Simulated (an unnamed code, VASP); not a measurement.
# What PBE and r²SCAN cost for OsIn2

The system is a crystal of composition OsIn2. A run at the r²SCAN level (3 atoms, 9×9×9 k mesh) took 3.0 min in VASP, with 1 MPI rank on an Intel Xeon Platinum 8259CL (Cascade Lake).

Starting cell: 3 atoms, space group Fm-3m, edges of 4.543 Å, angles of 60°, 22.10 Å³ per atom. Relaxation of cell and atoms, computed with the unnamed code. Settings: plane waves to 420 eV with PAW; a 12×12×12 k mesh; no spin polarisation; PBE. Result: relaxed volume 22.08 Å³/atom, no gap.

Another cell: 3 atoms, space group Fm-3m, edges of 4.455 Å, angles of 60°, 20.84 Å³ per atom. Single point with populations, computed with VASP 6.6.1. Settings: plane waves to 520 eV with PAW (In_d, Os); a 9×9×9 k mesh; no spin polarisation. r²SCAN took 3.0 min with 1 MPI rank on an Intel Xeon Platinum 8259CL (Cascade Lake). Result: no gap, pressure 4.2 GPa.

The time of r²SCAN includes a first step with PBE, which took 38 s.

Each step of the r²SCAN run was launched with `mpirun -np 1 vasp_std > vasp.out`.

Each time is the wall time of a single run on a host shared with other jobs, which makes it rough. Results belong to these settings; their convergence is not shown here.
